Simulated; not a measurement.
# Ge3Te3: results and run times by method

Ge3Te3 has 6 atoms, and is taken here as neutral and with spin multiplicity 1. A run at the RPA@PBE/def2-TZVP level (294 basis functions) took 14 s, on 4 threads of an Intel Xeon at 2.6 GHz, building on an earlier run. Every run below took under a minute.

Neighbour distances: Ge–Te 2.53 to 2.81 Å. Single points, run with an electronic-structure code. Settings: no search from other starts. Each one ran with 4 threads of an Intel Xeon at 2.6 GHz.

| Method | Basis | Energy (hartree) | Correlation energy (hartree) | HOMO–LUMO gap (eV) | Wall time | Notes |
| --- | --- | --- | --- | --- | --- | --- |
| PBE-D4 | def2-TZVP (294 functions) | −7034.36807 | – | 1.97 | 4.2 s | core potential; started from an earlier run |
| r²SCAN-D4 | def2-TZVP (294 functions) | −7035.57729 | – | 2.13 | 8.5 s | core potential; started from an earlier run |
| HF | STO-3G (135 functions) | −25796.81725 | – | 7.98 | 2.9 s |  |
| HSE06-D4 | def2-TZVP (294 functions) | −7034.55320 | – | 2.55 | 12 s | core potential; started from an earlier run |
| LC-ωPBE | def2-TZVP (294 functions) | −7034.47720 | – | 6.93 | 8.0 s | core potential; started from an earlier run |
| r²SCAN0-D4 | def2-TZVP (294 functions) | −7035.42676 | – | 3.36 | 16 s | core potential; started from an earlier run |
| MP2 | def2-TZVP (294 functions) | −7029.35579 | −2.09751 | – | 15 s | 39 frozen orbitals; core potential; started from an earlier run |
| RPA@PBE | def2-TZVP (294 functions) | −7029.90067 | −2.76261 | – | 14 s | 39 frozen orbitals; core potential; started from an earlier run |

No ratio to PBE-D4/def2-TZVP is drawn for the higher levels, because of a start from an earlier run.

The RPA@PBE/def2-TZVP run was launched with `dft run in.yaml --threads 4 --pin off --events-out ev --progress --plain --max-ram 4787MiB`.

Each time is the wall time of a single run on a shared host, where other jobs can slow it. The times of the program are those of a development build of December 2026. Results belong to these settings; their convergence is not shown here.
